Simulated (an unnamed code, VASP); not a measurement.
Al10Si8C8N10 at 2 levels of theory: results, times and hardware

The system is an interface cell of composition Al10Si8C8N10. A run at the HSE06 level (36 atoms, 4×3×1 k mesh) took 82 s in the unnamed code, on 7 threads of an Arm Neoverse V2.

Cell: 36 atoms, edges of 3.081, 4.357 and 27.828 Å, angles of 90°. Single point with forces, populations and analysis of states, computed with the unnamed code. Settings: plane waves to 420 eV with PAW; a 4×3×1 k mesh; no spin polarisation. HSE06 took 82 s on 7 threads of an Arm Neoverse V2. Result: gap 2.38 eV, largest force 0.056 eV/Å.

The cell is the same as above. Single point with forces and stress, run with VASP 6.6.1. Settings: plane waves to 520 eV with PAW (Al, C, N, Si); a 6×4×1 k mesh; no spin polarisation; PBEsol, with 1 MPI rank on an Intel Xeon (Emerald Rapids). Result: gap 1.34 eV, largest force 0.019 eV/Å.

The HSE06 run was launched with:
    dft run in.yaml --threads 7 --pin off --max-ram 26600MiB --runs-dir r --events-out ev --progress --plain

Each time is the wall time of a single run on a host shared with other jobs, which makes it rough. The times of the unnamed code are those of a development build of December 2026. Gaps lie between the cell's highest filled and lowest empty level on the k mesh. Results belong to these settings; their convergence is not shown here.
